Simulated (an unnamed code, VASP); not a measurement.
In6P6 at 2 levels of theory: results, times and hardware

The system is an interface cell of composition In6P6. A relaxation of the atoms and part of the cell at the r²SCAN level (12 atoms, 9×9×2 k mesh) finished in 42 s in the unnamed code, on 4 threads of an Intel Xeon 6975P-C (Granite Rapids).

Starting cell: 12 atoms, edges of 4.177, 4.177 and 20.464 Å, angles of 90°, 90° and 120°. Relaxation of the atoms and part of the cell, computed with the unnamed code. Further output: fields on a grid. Settings: plane waves to 500 eV with PAW (an earlier set); a 9×9×2 k mesh; no spin polarisation. r²SCAN took 42 s on 4 threads of an Intel Xeon 6975P-C (Granite Rapids). Result: gap 1.04 eV.

Another structure of this composition: 12 atoms, edges of 3.918, 3.918 and 19.687 Å, angles of 90°, 90° and 120°. Single point with forces, stress and fields on a grid, run with VASP 6.6.1. Settings: plane waves to 520 eV with PAW (In_d, P); a 12×12×2 k mesh; no spin polarisation; PBE. Result: no gap, largest force 0.012 eV/Å.

The r²SCAN run was launched with:
    dft run input.yaml --threads 4 --pin off --max-ram 10240MiB --backend cpu --events-out ev --progress --plain --runs-dir out

Times are wall-clock times, each measured once on a host shared with other jobs, which makes it rough. The times of the unnamed code are those of a development build of December 2026. Gaps lie between the cell's highest filled and lowest empty level on the k mesh. Results belong to these settings; their convergence is not shown here.
